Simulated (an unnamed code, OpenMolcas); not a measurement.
# CH7NOSi at 11 levels of theory: results, times and hardware

CH7NOSi (SMILES CO[SiH2]N) has 11 atoms, and is taken here as neutral and with spin multiplicity 3, which need not be its ground state. A run at the CCSD(T)/cc-pVDZ level (95 basis functions) needed 2.1 min in the unnamed code, on 1 thread of an Arm Neoverse V2.

Neighbour distances include: Si–O 1.65 Å, Si–N 1.70 Å, C–O 1.41 Å, Si–H 1.49 Å. Single points, computed with the unnamed code. Settings: cc-pVDZ (95 functions); unrestricted. Each run used 1 thread of an Arm Neoverse V2.

| Method | Energy (hartree) | Correlation energy (hartree) | Wall time | Notes |
| --- | --- | --- | --- | --- |
| PBE | −461.22222 | – | 30 s |  |
| SVWN5 | −459.02871 | – | 14 s |  |
| r²SCAN | −461.46175 | – | 44 s |  |
| HF | −460.00821 | – | 20 s |  |
| B3LYP | −461.60237 | – | 29 s |  |
| HSE06 | −461.24707 | – | 28 s |  |
| PBE0 | −461.26208 | – | 28 s |  |
| PBE-QIDH | −461.09837 | – | 25 s | 8 frozen orbitals |
| MP2 | −460.58148 | −0.57327 | 14 s | 8 frozen orbitals |
| RPA@PBE0 | −460.86396 | −0.88036 | 56 s | 8 frozen orbitals |
| CCSD(T) | −460.65071 | −0.64250 | 2.1 min | 8 frozen orbitals |

No ratio to PBE is drawn for the higher levels, because of different settings or searches for a lower state. MP2 gives 89 % of the correlation energy of CCSD(T).

The geometry is the same as above. Single points, computed with OpenMolcas 26.06. Settings: cc-pVDZ (95 functions); unrestricted. Each run used 1 thread of an AMD EPYC 7R43 (Zen 3).

| Method | Energy (hartree) | Dipole (D) |
| --- | --- | --- |
| PBE | −461.22222 | 1.59 |
| r²SCAN | −461.46176 | 1.12 |
| HF | −460.00821 | 2.25 |
| B3LYP | −461.60237 | 1.05 |

The CCSD(T) run was launched with `dft run run.yaml --threads 1 --pin off --max-ram 3480MiB --events-out events.jsonl --progress --plain --runs-dir runs`.

Each time is the wall time of a single run on a host shared with other jobs, which makes it rough. The times of the unnamed code are those of a development build of December 2026. Unless noted, its times include a search for a lower state from other starts. Results belong to these settings; their convergence is not shown here.
